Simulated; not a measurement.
# Timings for C6H6CoN6: PBE, PBE0 and more

C6H6CoN6 has 19 atoms, and is taken here with a charge of +1 and with spin multiplicity 1. A run at the PBE0-D4/def2-TZVP level (453 basis functions) needed 2.5 s, on one NVIDIA H100 GPU and 2 threads of an AMD EPYC 7R13 (Zen 3). Every run below took under ten seconds.

Neighbour distances: Co–C 1.88 to 2.19 Å, C–N 1.16 Å, N–H 1.01 Å. Single points, computed with an electronic-structure code. Settings: def2-TZVP (453 functions); no search from other starts; density fitting. Each one ran with one NVIDIA H100 GPU and 2 threads of an AMD EPYC 7R13 (Zen 3).
- BLYP-D4 (started from an earlier run): 2.4 s; energy −1943.37428 hartree, HOMO–LUMO gap 0.23 eV
- PBE-D4 (started from an earlier run): 2.4 s; energy −1942.50900 hartree, HOMO–LUMO gap 0.16 eV
- r²SCAN-D4 (started from an earlier run): 3.1 s; energy −1943.04239 hartree, HOMO–LUMO gap 0.52 eV
- PBE0-D4: 2.5 s; energy −1942.44565 hartree, HOMO–LUMO gap 3.50 eV
- ωB97M-V (started from an earlier run): 4.4 s; energy −1943.09827 hartree, HOMO–LUMO gap 7.79 eV
- ωB97X-V (started from an earlier run): 4.0 s; energy −1943.00496 hartree, HOMO–LUMO gap 7.95 eV

No ratio to PBE-D4 is drawn for the higher levels, because of different settings or a start from an earlier run.

The PBE0-D4 run was launched with `dft run in.yaml --threads 2 --pin off --events-out ev --progress --plain --max-ram 22528MiB --backend cuda --devices 0, --max-vram 18GiB`.

Times are wall-clock times, each measured once on a host shared with other jobs, which makes it rough. Other jobs may have used the GPU too. The times of the program are those of a development build of December 2026. The results hold for the settings shown, and need not be converged.
